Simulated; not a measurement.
B4Bi2: results and run times by method

B4Bi2 has 6 atoms, and is taken here with a charge of −1 and with spin multiplicity 2. A run at the B2PLYP/def2-TZVPPD level finished in 46 s, on 4 threads of an Intel Xeon at 2.7 GHz. Every run below took under five minutes.

Neighbour distances: Bi–Bi 3.06 Å, B–Bi 2.28 to 2.40 Å, B–B 1.53 to 1.69 Å. Single points, run with an electronic-structure code. Settings: def2-TZVPPD; unrestricted; core potential. Each run used 4 threads of an Intel Xeon at 2.7 GHz.

Method     Energy (hartree)  Wall time  Notes
PBE-D4     −528.56981        30 s
r²SCAN-D4  −528.78951        69 s
B3LYP-D4   −528.80517        24 s
PBE0-D4    −528.52355        18 s
ωB97M-V    −528.46218        80 s
B2PLYP     −528.08837        46 s       12 frozen orbitals

No ratio to PBE-D4 is drawn for the higher levels, because of searches for a lower state.

The B2PLYP run was launched with:
    dft run input.yaml --threads 4 --pin off --max-ram 10240MiB --backend cpu --events-out ev --progress --plain --runs-dir out

Times are wall-clock times, each measured once on a shared host, where other jobs can slow it. The times of the program are those of a development build of December 2026. Unless noted, its times include a search for a lower state from other starts. The results hold for the settings shown, and need not be converged.
